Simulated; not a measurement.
How long does r²SCAN take for ZnSnSiH4O?

ZnSnSiH4O has 8 atoms, and is taken here as neutral and with spin multiplicity 1. A run at the r²SCAN-D4/def2-SVP level (109 basis functions) finished in 3.6 s, on 2 threads of an Arm Neoverse V2. Every run below took under ten seconds.

Neighbour distances include: Zn–Sn 2.65 Å, Sn–Si 2.56 Å, Zn–O 1.90 Å, Si–O 1.58 Å. Single points, run with an electronic-structure code. Each one ran with 2 threads of an Arm Neoverse V2.

Method     Basis                     Energy (hartree)  HOMO–LUMO gap (eV)  Wall time  Notes
r²SCAN-D4  def2-SVP (109 functions)  −2360.40977       2.03                3.6 s      no search from other starts; core potential
HF         STO-3G (63 functions)     −8082.26934       –                   9.3 s

No ratio is drawn from the two times, since the runs differ in settings.

The r²SCAN-D4/def2-SVP run was launched with:
    dft run input.yaml --threads 2 --pin off --max-ram 4350MiB --events-out events.jsonl --progress --plain --runs-dir runs

Times are wall-clock times, each measured once on a host shared with other jobs, which makes it rough. The times of the program are those of a development build of December 2026. Unless noted, its times include a search for a lower state from other starts. Results belong to these settings; their convergence is not shown here.
